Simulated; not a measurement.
# C2H6ClGaO2 at 11 levels of theory: results, times and hardware

C2H6ClGaO2 (SMILES C[O][Ga]([Cl])[O]C) has 12 atoms, and is taken here as neutral and with spin multiplicity 1. A run at the CCSD(T)/def2-SVP level (136 basis functions) needed 26 s, on 4 threads of an Arm Neoverse V1. Every run below took under a minute.

Neighbour distances: Ga–Cl 2.11 Å, Ga–O 1.77 Å, C–O 1.41 Å, C–H 1.09 to 1.10 Å. Single points, computed with an electronic-structure code. Each run used 4 threads of an Arm Neoverse V1.

| Method | Basis | Energy (hartree) | Correlation energy (hartree) | HOMO–LUMO gap (eV) | Dipole (D) | Wall time | Notes |
| --- | --- | --- | --- | --- | --- | --- | --- |
| LDA | def2-TZVPP (298 functions) | −2609.18066 | – | 4.37 | – | 2.3 s |  |
| revPBE-D4 | def2-TZVPP (298 functions) | −2615.24274 | – | 4.61 | – | 3.8 s |  |
| B97M-V | def2-TZVPP (298 functions) | −2614.98513 | – | 5.11 | – | 16 s |  |
| r²SCAN-D4 | def2-TZVPP (298 functions) | −2615.36015 | – | 5.17 | 3.13 | 8.5 s | also forces |
| HSE06-D4 | def2-TZVPP (298 functions) | −2614.84398 | – | 6.30 | – | 7.0 s |  |
| LC-ωPBE | def2-TZVPP (298 functions) | −2615.00805 | – | 12.25 | – | 4.7 s |  |
| PBE0-D4 | def2-TZVPP (298 functions) | −2614.86395 | – | 7.08 | – | 6.5 s |  |
| B2PLYP | def2-TZVPP (298 functions) | −2614.85812 | – | – | – | 12 s | 18 frozen orbitals |
| MP2 | def2-TZVPP (298 functions) | −2613.13613 | −1.23055 | – | – | 7.5 s | 18 frozen orbitals |
| RPA@PBE | def2-TZVPP (298 functions) | −2613.76065 | −1.94792 | – | – | 11 s | 18 frozen orbitals |
| CCSD(T) | def2-SVP (136 functions) | −2612.28288 | −1.05884 | – | – | 26 s | 18 frozen orbitals |

On like hardware and at like settings, B2PLYP/def2-TZVPP took about 5.1 times as long as LDA/def2-TZVPP, MP2/def2-TZVPP about 3.3 times and RPA@PBE/def2-TZVPP about 4.7 times. No ratio to LDA/def2-TZVPP is drawn for r²SCAN-D4/def2-TZVPP or CCSD(T)/def2-SVP, since the runs differ in settings.

The CCSD(T)/def2-SVP run was launched with `dft run in.yaml --threads 4 --pin off --events-out ev --progress --plain --max-ram 11315MiB`.

Each time is the wall time of a single run on a shared host, where other jobs can slow it. The times of the program are those of a development build of December 2026. Unless noted, its times include a search for a lower state from other starts. The results hold for the settings shown, and need not be converged.
